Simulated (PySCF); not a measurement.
# How long does B3LYP take for TbH2OCl3?

TbH2OCl3 has 7 atoms, and is taken here with a charge of +1 and with spin multiplicity 1. A run at the B3LYP level (108 basis functions) needed 7.3 s in PySCF, on 2 threads of an Arm Neoverse V1, building on an earlier run. Every run below took under ten seconds.

Neighbour distances: Tb–Cl 2.34 to 2.35 Å, Tb–O 2.27 Å, O–H 0.97 Å. Single points with forces, run with PySCF 2.14.0. Settings: Tb lcecp-2-SVP with ECP53, Cl def2-SVP, O def2-SVP, H def2-SVP (108 functions); density fitting; 7 f electrons in the core, outside the multiplicity; started from an earlier run. Each run used 2 threads of an Arm Neoverse V1.

| Method | Energy (hartree) | HOMO–LUMO gap (eV) | Wall time |
| --- | --- | --- | --- |
| PBE | −1499.27579 | 4.38 | 8.4 s |
| B3LYP | −1499.95638 | 5.96 | 7.3 s |

No cost ratio is given, because of a start from an earlier run.

The B3LYP run was launched with `OMP_NUM_THREADS=2 python run.py`.

Each time is the wall time of a single run on a host shared with other jobs, which makes it rough. The results hold for the settings shown, and need not be converged.
